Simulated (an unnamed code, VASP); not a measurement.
# What r²SCAN cost for CsRh2P2

The system is a crystal of composition CsRh2P2. A relaxation of cell and atoms at the r²SCAN level (5 atoms, 14×14×14 k mesh) needed 6.1 min in the unnamed code, on 1 thread of an Arm Neoverse V2.

Starting cell: 5 atoms, space group I4/mmm, edges of 7.808 Å, angles of 150.7°, 150.7° and 41.9°, 22.74 Å³ per atom. Relaxation of cell and atoms, computed with the unnamed code. Settings: plane waves to 500 eV with PAW; a 14×14×14 k mesh; no spin polarisation. r²SCAN took 6.1 min on 1 thread of an Arm Neoverse V2. Result: relaxed volume 22.35 Å³/atom, no gap.

The cell is the same as at the start above. Single point with forces and stress, run with VASP 6.6.1. Settings: plane waves to 500 eV with PAW (Cs_sv, P, Rh_pv); a 6×6×6 k mesh; no spin polarisation; PBE. Result: no gap, pressure 0.0 GPa, largest force 0.031 eV/Å.

A busy host probably lengthened the run of PBE.

The r²SCAN run was launched with `dft run input.yaml --threads 1 --pin off --max-ram 2560MiB --backend cpu --events-out ev --progress --plain --runs-dir out`.

Times are wall-clock times, each measured once on a shared host, where other jobs can slow it. The times of the unnamed code are those of a development build of December 2026. Results belong to these settings; their convergence is not shown here.
